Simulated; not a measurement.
# C4H5FS2 at 3 levels of theory: results, times and hardware

C4H5FS2 (SMILES C=CSSC(=C)F) has 12 atoms, and is taken here as neutral and with spin multiplicity 1. A run at the CCSD(T)/def2-SVP level (131 basis functions) took 12 s, on 4 threads of an Intel Xeon Platinum 8488C (Sapphire Rapids). Every run below took under a minute.

Neighbour distances include: S–S 2.10 Å, C–S 1.77 Å, C–F 1.34 Å, C–C 1.35 Å. Single points, computed with an electronic-structure code. Each one ran with 4 threads of an Intel Xeon Platinum 8488C (Sapphire Rapids).

| Method | Basis | Energy (hartree) | Correlation energy (hartree) | Wall time | Notes |
| --- | --- | --- | --- | --- | --- |
| MP2 | def2-TZVPP (309 functions) | −1050.18105 | −1.23597 | 6.0 s | 15 frozen orbitals |
| CCSD(T) | def2-SVP (131 functions) | −1049.43285 | −1.07053 | 12 s | 15 frozen orbitals |

No cost ratio is given, since the runs differ in settings.

Another geometry was used too. Neighbour distances include: S–S 2.04 Å, C–S 1.77 to 1.78 Å, C–F 1.34 Å, C–C 1.32 Å. Single point, computed with an electronic-structure code. Settings: def2-SVP (131 functions); no search from other starts. r²SCAN-D4 took 1.1 s on 4 threads of an Intel Xeon Platinum 8488C (Sapphire Rapids). Result: energy −1050.97106 hartree.

The CCSD(T)/def2-SVP run was launched with `dft run input.yaml --threads 4 --pin off --max-ram 7830MiB --events-out events.jsonl --progress --plain --runs-dir runs`.

Times are wall-clock times, each measured once on a shared host, where other jobs can slow it. The times of the program are those of a development build of December 2026. Unless noted, its times include a search for a lower state from other starts. Results belong to these settings; their convergence is not shown here.
